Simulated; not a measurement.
# Timings for C3H12GeN2: r²SCAN, CCSD(T) and more

C3H12GeN2 (SMILES CCC[NH][GeH2][NH2]) has 18 atoms, and is taken here as neutral and with spin multiplicity 1. A run at the CCSD(T)/def2-SVP level (162 basis functions) took 56 s, on 4 threads of an Arm Neoverse V1. Every run below took under a minute.

Neighbour distances include: Ge–N 1.83 to 1.84 Å, C–N 1.45 Å, C–C 1.52 to 1.53 Å, Ge–H 1.54 to 1.55 Å. Single points, run with an electronic-structure code. Each run used 4 threads of an Arm Neoverse V1.

| Method | Basis | Energy (hartree) | Correlation energy (hartree) | Wall time | Notes |
| --- | --- | --- | --- | --- | --- |
| MP2 | def2-TZVPP (371 functions) | −2306.18744 | −1.22290 | 11 s | 14 frozen orbitals |
| CCSD(T) | def2-SVP (162 functions) | −2305.54691 | −1.10894 | 56 s | 14 frozen orbitals |

No ratio is drawn from the two times, since the runs differ in settings.

Another geometry was used too. Neighbour distances include: Ge–N 1.81 to 1.82 Å, C–N 1.45 Å, C–C 1.52 to 1.53 Å, Ge–H 1.50 to 1.51 Å. Single point, run with an electronic-structure code. Settings: def2-SVP (162 functions); no search from other starts. r²SCAN-D4 took 2.5 s on 4 threads of an Arm Neoverse V1. Result: energy −2307.48271 hartree.

The CCSD(T)/def2-SVP run was launched with `dft run input.yaml --threads 4 --pin off --max-ram 7830MiB --events-out events.jsonl --progress --plain --runs-dir runs`.

Each time is the wall time of a single run on a shared host, where other jobs can slow it. The times of the program are those of a development build of December 2026. Unless noted, its times include a search for a lower state from other starts. The results hold for the settings shown, and need not be converged.
